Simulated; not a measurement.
# Si215Se: results and run times by method

The system is a supercell of composition Si215Se with a charge of +1 per cell. A run at the HSE06 level (216 atoms, 1×1×1 shifted k mesh) finished in 12 min, on one NVIDIA GB300 GPU and 8 threads of an Arm Neoverse V2.

Cell: 216 atoms, edges of 16.298 Å, angles of 90°, 20.04 Å³ per atom. Single points with forces and populations, run with an electronic-structure code. Settings: spin-polarised.
- PBE (plane waves to 420 eV with PAW; 1×1×1 shifted mesh; symmetry off; also analysis of states): 2.0 min on one NVIDIA H100 GPU and 4 threads of an AMD EPYC 7R13 (Zen 3); gap 0.12 eV, largest force 0.051 eV/Å, net moment 1.00 μB
- PBEsol (plane waves to 420 eV with PAW; 2×2×2 shifted mesh): 50 s on one NVIDIA H100 GPU and 4 threads of an AMD EPYC 7R13 (Zen 3); gap 0.08 eV, largest force 0.092 eV/Å, net moment 0.98 μB
- r²SCAN (plane waves to 500 eV with PAW; 1×1×1 shifted mesh; symmetry off; also analysis of states): 3.0 min on one NVIDIA H100 GPU and 4 threads of an AMD EPYC 7R13 (Zen 3); gap 0.22 eV, largest force 0.055 eV/Å, net moment 1.00 μB
- HSE06 (plane waves to 420 eV with PAW; 1×1×1 shifted mesh; symmetry off; also analysis of states): 12 min on one NVIDIA GB300 GPU and 8 threads of an Arm Neoverse V2; largest force 0.056 eV/Å

No ratio to PBE is drawn for r²SCAN or HSE06, since the runs differ in hardware or settings. At one k point in this cell, the results of HSE06 may be off.

The HSE06 run was launched with `dft run in.yaml --threads 8 --pin off --max-ram 118750MiB --runs-dir r --events-out ev --progress --plain --backend cuda --devices 0,`.

Each time is the wall time of a single run on a host shared with other jobs, which makes it rough. Other jobs may have used the GPU too. The program was a development build of December 2026, and later builds may differ in speed. With spin, its times can include a search for a lower state. Gaps lie between the cell's highest filled and lowest empty level on the k mesh. Results belong to these settings; their convergence is not shown here.
